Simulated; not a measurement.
# How long does CCSD(T) take for C7H16B9Co?

C7H16B9Co has 33 atoms, and is taken here as neutral and with spin multiplicity 1. A run at the CCSD(T)/def2-SVP level (335 basis functions) took 63 s, on one NVIDIA H100 GPU and 2 threads of an AMD EPYC 7R13 (Zen 3), building on an earlier run. Every run below took under five minutes.

Neighbour distances include: Co–C 2.00 to 2.08 Å, Co–B 2.06 to 2.09 Å, C–C 1.43 to 1.62 Å, B–C 1.69 to 1.72 Å. Single points, run with an electronic-structure code. Settings: no search from other starts. Each one ran with one NVIDIA H100 GPU and 2 threads of an AMD EPYC 7R13 (Zen 3).

| Method | Basis | Energy (hartree) | Correlation energy (hartree) | HOMO–LUMO gap (eV) | Wall time | Notes |
| --- | --- | --- | --- | --- | --- | --- |
| PBE-D4 | def2-SVP (335 functions) | −1881.59839 | – | 2.72 | 3.9 s | started from an earlier run |
| r²SCAN-D4 | def2-TZVP (637 functions) | −1882.89727 | – | 3.02 | 8.5 s | density fitting; started from an earlier run |
| HF | STO-3G (114 functions) | −1856.77122 | – | 14.61 | 6.0 s |  |
| PBE0-D4 | def2-SVP (335 functions) | −1881.66025 | – | 5.29 | 8.5 s | started from an earlier run |
| RPA@PBE | def2-SVP (335 functions) | −1880.81189 | −3.74531 | – | 7.0 s | 21 frozen orbitals; started from an earlier run |
| CCSD(T) | def2-SVP (335 functions) | −1879.86637 | −2.60369 | – | 63 s | 21 frozen orbitals; started from an earlier run |

No ratio to PBE-D4/def2-SVP is drawn for the higher levels, because of different settings or a start from an earlier run.

The CCSD(T)/def2-SVP run was launched with `dft run in.yaml --threads 2 --pin off --events-out ev --progress --plain --max-ram 32768MiB --backend cuda --devices 0, --max-vram 18GiB`.

Times are wall-clock times, each measured once on a host shared with other jobs, which makes it rough. Other jobs may have used the GPU too. The program was a development build of December 2026, and later builds may differ in speed. Results belong to these settings; their convergence is not shown here.
